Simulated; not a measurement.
What PBE and r²SCAN cost for YbSe2

The system is a crystal of composition YbSe2. A run at the r²SCAN level (3 atoms, 10×10×10 k mesh) took 2.8 min, on 1 thread of an Arm Neoverse V1. Every run below took under five minutes.

Cell: 3 atoms, space group I4/mmm, edges of 4.683 Å, angles of 110.9°, 110.9° and 106.6°, 26.30 Å³ per atom. Single points with forces, stress and populations, computed with an electronic-structure code. Settings: a 10×10×10 k mesh; spin-polarised. Each run used 1 thread of an Arm Neoverse V1.

Method  Basis        Gap (eV)  Pressure (GPa)  Net moment (μB)  Wall time  Notes
PBE     PAW, 420 eV  none      0.0             0.37             2.3 min    also bands on a path, DOS, Bader charges and fields on a grid
r²SCAN  PAW, 500 eV  none      −1.2            0.53             2.8 min

No cost ratio is given, since the runs differ in settings.

The r²SCAN run was launched with:
    dft run input.yaml --threads 1 --pin off --max-ram 2560MiB --backend cpu --events-out ev --progress --plain --runs-dir out

Each time is the wall time of a single run on a host shared with other jobs, which makes it rough. The times of the program are those of a development build of December 2026. With spin, its times can include a search for a lower state. Some runs may not have reached the lowest state. Results belong to these settings; their convergence is not shown here.
